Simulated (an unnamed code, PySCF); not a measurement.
# What r²SCAN and CCSD(T) cost for C4H10AlFO

C4H10AlFO (SMILES FC1CCC[O+]1[AlH3-]) has 17 atoms, and is taken here as neutral and with spin multiplicity 1. A run at the CCSD(T)/def2-SVP level (152 basis functions) took 35 s in the unnamed code, on 4 threads of an Arm Neoverse V2.

Neighbour distances include: Al–O 2.01 Å, C–F 1.36 Å, C–O 1.41 to 1.44 Å, C–C 1.51 to 1.53 Å. Single points, run with the unnamed code. Each one ran with 4 threads of an Arm Neoverse V2.

| Method | Basis | Energy (hartree) | Correlation energy (hartree) | Wall time | Notes |
| --- | --- | --- | --- | --- | --- |
| MP2 | def2-TZVPP (368 functions) | −574.90598 | −1.25564 | 9.6 s | 11 frozen orbitals |
| CCSD(T) | def2-SVP (152 functions) | −574.28116 | −1.09927 | 35 s | 11 frozen orbitals |

No ratio is drawn from the two times, since the runs differ in settings.

Another geometry was used too. Neighbour distances include: Al–O 1.88 Å, C–F 1.37 Å, C–O 1.38 to 1.42 Å, C–C 1.53 to 1.54 Å. TDDFT calculation with polarisability, run with PySCF 2.14.0 (with in-house routines). Settings: def2-SVPD (230 functions); density fitting; PBE0 (6 singlets and 2 triplets). Result: lowest singlet excitation 6.39 eV, HOMO–LUMO gap 7.54 eV.

Another geometry was used too. Neighbour distances include: Al–O 1.88 Å, C–F 1.38 Å, C–O 1.38 to 1.42 Å, C–C 1.53 to 1.54 Å. Single point, computed with the unnamed code. Settings: def2-SVP (152 functions); no search from other starts. r²SCAN-D4 took 2.2 s on 4 threads of an Arm Neoverse V2. Result: energy −575.39246 hartree.

The CCSD(T)/def2-SVP run was launched with `dft run input.yaml --threads 4 --pin off --max-ram 7830MiB --events-out events.jsonl --progress --plain --runs-dir runs`.

Times are wall-clock times, each measured once on a host shared with other jobs, which makes it rough. The times of the unnamed code are those of a development build of December 2026. Unless noted, its times include a search for a lower state from other starts. The results hold for the settings shown, and need not be converged.
